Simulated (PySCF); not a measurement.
# Timings for C6H5: TPSS, HSE06 and more

C6H5 (SMILES C=C1[C]=CC=C1) has 11 atoms, and is taken here as neutral and with spin multiplicity 2. A run at the HSE06/def2-TZVP level (216 basis functions) finished in 23 s in PySCF, on 1 thread of an AMD EPYC 9R45 (Zen 5). Every run below took under a minute.

Neighbour distances: C–C 1.34 to 1.48 Å, C–H 1.09 Å. Single points, computed with PySCF 2.14.0 (with in-house routines). Settings: def2-TZVP (216 functions); unrestricted; density fitting. Hardware for each run: 1 thread of an AMD EPYC 9R45 (Zen 5).

| Method | Energy (hartree) | Dipole (D) | Wall time |
| --- | --- | --- | --- |
| TPSS-D3(BJ) | −231.63902 | 0.92 | 30 s |
| CAM-B3LYP-D3(BJ) | −231.44827 | 0.91 | 13 s |
| HSE06 | −231.31578 | 0.90 | 23 s |
| PBE0-D3(BJ) | −231.30338 | 0.90 | 11 s |

No ratio to TPSS-D3(BJ) is drawn for CAM-B3LYP-D3(BJ), HSE06 or PBE0-D3(BJ), since the runs differ in settings.

Each time is the wall time of a single run on a host shared with other jobs, which makes it rough. The results hold for the settings shown, and need not be converged.
